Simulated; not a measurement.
# The cost of calculations on C2H4FSi

C2H4FSi has 8 atoms, and is taken here with a charge of +1 and with spin multiplicity 1. A run at the CCSD(T)/def2-TZVPP level (191 basis functions) finished in 57 s, on 2 threads of an Arm Neoverse V1. Every run below took under a minute.

Neighbour distances: Si–C 1.80 Å, C–F 1.36 Å, C–C 1.54 Å, C–H 1.09 to 1.12 Å. Single points, computed with an electronic-structure code. Settings: def2-TZVPP (191 functions). Each run used 2 threads of an Arm Neoverse V1.
- PBE-D4: 2.0 s; energy −467.32660 hartree
- r²SCAN-D4: 4.2 s; energy −467.54803 hartree
- B3LYP-D4: 2.9 s; energy −467.70373 hartree
- PBE0-D4: 2.9 s; energy −467.35998 hartree, HOMO–LUMO gap 4.81 eV
- ωB97M-V: 9.0 s; energy −467.59408 hartree
- CCSD(T) (8 frozen orbitals): 57 s; energy −466.90132 hartree, correlation energy −0.71884 hartree

At the same numerical settings on the same kind of machine, r²SCAN-D4 took about 2.1 times as long as PBE-D4, ωB97M-V about 4.6 times and CCSD(T) about 29 times.

The CCSD(T) run was launched with `dft run in.yaml --threads 2 --pin off --events-out ev --progress --plain --max-ram 4352MiB`.

Each time is the wall time of a single run on a shared host, where other jobs can slow it. The times of the program are those of a development build of December 2026. Unless noted, its times include a search for a lower state from other starts. Results belong to these settings; their convergence is not shown here.
